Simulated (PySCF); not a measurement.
# Timings for C3H2AlFN: ωB97X and PBE0

C3H2AlFN has 8 atoms, and is taken here with a charge of +1 and with spin multiplicity 1. A run at the PBE0-D3(BJ)/aug-cc-pVDZ level (160 basis functions) needed 4.7 s in PySCF, on 1 thread of an Arm Neoverse V2.

Neighbour distances include: Al–F 2.16 Å, C–F 1.40 Å, C–N 1.16 Å, C–C 1.33 to 1.42 Å. Single points, run with PySCF 2.14.0 (with in-house routines). Settings: density fitting. Hardware for each run: 1 thread of an Arm Neoverse V2.

| Method | Basis | Energy (hartree) | HOMO–LUMO gap (eV) | Wall time |
| --- | --- | --- | --- | --- |
| PBE0-D3(BJ) | aug-cc-pVDZ (160 functions) | −511.84064 | 5.00 | 4.7 s |
| ωB97X-D3(BJ) | def2-TZVP (204 functions) | −512.40689 | 9.36 | 7.3 s |

No cost ratio is given, since the runs differ in settings.

Each time is the wall time of a single run on a host shared with other jobs, which makes it rough. Results belong to these settings; their convergence is not shown here.
